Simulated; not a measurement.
# How long does PBE0 take for GaSiH3SeO?

GaSiH3SeO has 7 atoms, and is taken here as neutral and with spin multiplicity 3, which need not be its ground state. A run at the PBE0/def2-TZVPD level (221 basis functions) finished in 77 s, on 2 threads of an Arm Neoverse V1. Every run below took under five minutes.

Neighbour distances include: Si–Se 2.32 Å, Ga–O 1.85 Å, Si–O 1.64 Å, Se–H 1.48 Å. Single point, run with an electronic-structure code. Settings: def2-TZVPD (221 functions); unrestricted. PBE0 took 77 s on 2 threads of an Arm Neoverse V1. Result: energy −4692.20860 hartree.

Another geometry was used too. Neighbour distances include: Si–Se 2.31 Å, Ga–O 1.83 Å, Si–O 1.61 Å, Se–H 1.43 Å. Single point, run with an electronic-structure code. Settings: def2-SVP (111 functions); unrestricted; no search from other starts. r²SCAN-D4 took 13 s on 2 threads of an Arm Neoverse V1. Result: energy −4692.13275 hartree.

The PBE0/def2-TZVPD run was launched with `dft run input.yaml --threads 2 --pin off --max-ram 4350MiB --events-out events.jsonl --progress --plain --runs-dir runs`.

Times are wall-clock times, each measured once on a shared host, where other jobs can slow it. The times of the program are those of a development build of December 2026. Unless noted, its times include a search for a lower state from other starts. Results belong to these settings; their convergence is not shown here.
